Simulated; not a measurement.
# The cost of calculations on Ga7Sb7

Ga7Sb7 has 14 atoms, and is taken here with a charge of −1 and with spin multiplicity 2. A run at the PBE0-D4/def2-TZVP level (686 basis functions) took 19 s, on one NVIDIA H100 GPU and 2 threads of an AMD EPYC 7R13 (Zen 3).

Neighbour distances: Sb–Sb 2.87 Å, Ga–Sb 2.51 to 2.97 Å, Ga–Ga 2.85 to 3.02 Å. Single points, run with an electronic-structure code. Settings: def2-TZVP (686 functions); unrestricted; no search from other starts; density fitting; core potential. Each one ran with one NVIDIA H100 GPU and 2 threads of an AMD EPYC 7R13 (Zen 3).
- LDA (started from an earlier run): 13 s; energy −15132.79018 hartree
- PBE-D4 (started from an earlier run): 13 s; energy −15154.40683 hartree
- PBE0-D4: 19 s; energy −15154.71125 hartree

No ratio to PBE-D4 is drawn for PBE0-D4, since the runs differ in settings.

The PBE0-D4 run was launched with `dft run in.yaml --threads 2 --pin off --events-out ev --progress --plain --max-ram 32768MiB --backend cuda --devices 0, --max-vram 18GiB`.

Each time is the wall time of a single run on a shared host, where other jobs can slow it. Other jobs may have used the GPU too. The program was a development build of December 2026, and later builds may differ in speed. Results belong to these settings; their convergence is not shown here.
